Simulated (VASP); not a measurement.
# Na2B at 2 levels of theory: results, times and hardware

The system is a crystal of composition Na2B. A run at the HSE06 level (3 atoms, 4×4×5 k mesh) took 5.6 min in VASP, with 1 MPI rank on an Intel Xeon.

Cell: 3 atoms, space group P4/mmm, edges of 4.078, 4.078 and 2.686 Å, angles of 90°, 14.89 Å³ per atom. Single points with forces and stress, computed with VASP 6.6.1. Settings: no spin polarisation.

| Method | Basis | k mesh | Gap (eV) | Pressure (GPa) | Wall time | Hardware |
| --- | --- | --- | --- | --- | --- | --- |
| PBE | PAW (B, Na_pv), 520 eV | 7×7×10 | none | 19.8 | 24 s | 1 MPI rank, Intel Xeon Platinum 8375C (Ice Lake) |
| HSE06 | PAW (B, Na_pv), 420 eV | 4×4×5 | none | 19.9 | 5.6 min | 1 MPI rank, Intel Xeon |

No ratio is drawn from the two times, since the runs differ in hardware and settings. The time of HSE06 includes a first step with PBE, which took 7.3 s.

Each step of the HSE06 run was launched with `mpirun -np 1 vasp_std > vasp.out`.

Each time is the wall time of a single run on a host shared with other jobs, which makes it rough. The 4×4×5 mesh is coarse, and a denser one would cost more. Results belong to these settings; their convergence is not shown here.
